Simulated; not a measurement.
# SiNH4S: results and run times by method

SiNH4S has 7 atoms, and is taken here with a charge of +1 and with spin multiplicity 1. A run at the CCSD(T)/def2-TZVPP level (171 basis functions) took 19 s, on 2 threads of an AMD EPYC 7R43 (Zen 3). Every run below took under a minute.

Neighbour distances: Si–S 2.05 Å, Si–N 1.54 Å, S–H 1.36 Å, N–H 1.01 Å. No bond of normal length joins SiNH2S, H and H, which come within 0.78 Å. Single points, run with an electronic-structure code. Settings: def2-TZVPP (171 functions). Each run used 2 threads of an AMD EPYC 7R43 (Zen 3).

| Method | Energy (hartree) | Correlation energy (hartree) | HOMO–LUMO gap (eV) | Wall time | Notes |
| --- | --- | --- | --- | --- | --- |
| PBE-D4 | −744.15686 | – | – | 1.4 s |  |
| r²SCAN-D4 | −744.45174 | – | – | 2.9 s |  |
| B3LYP-D4 | −744.58113 | – | – | 2.3 s |  |
| PBE0-D4 | −744.20861 | – | 5.81 | 2.0 s |  |
| ωB97M-V | −744.46332 | – | – | 6.5 s |  |
| CCSD(T) | −743.50578 | −0.56974 | – | 19 s | 11 frozen orbitals |

With matching settings and hardware, r²SCAN-D4 took about 2.0 times as long as PBE-D4, ωB97M-V about 4.7 times and CCSD(T) about 13 times.

The CCSD(T) run was launched with `dft run in.yaml --threads 2 --pin off --events-out ev --progress --plain --max-ram 4352MiB`.

Each time is the wall time of a single run on a host shared with other jobs, which makes it rough. The program was a development build of December 2026, and later builds may differ in speed. Unless noted, its times include a search for a lower state from other starts. Results belong to these settings; their convergence is not shown here.
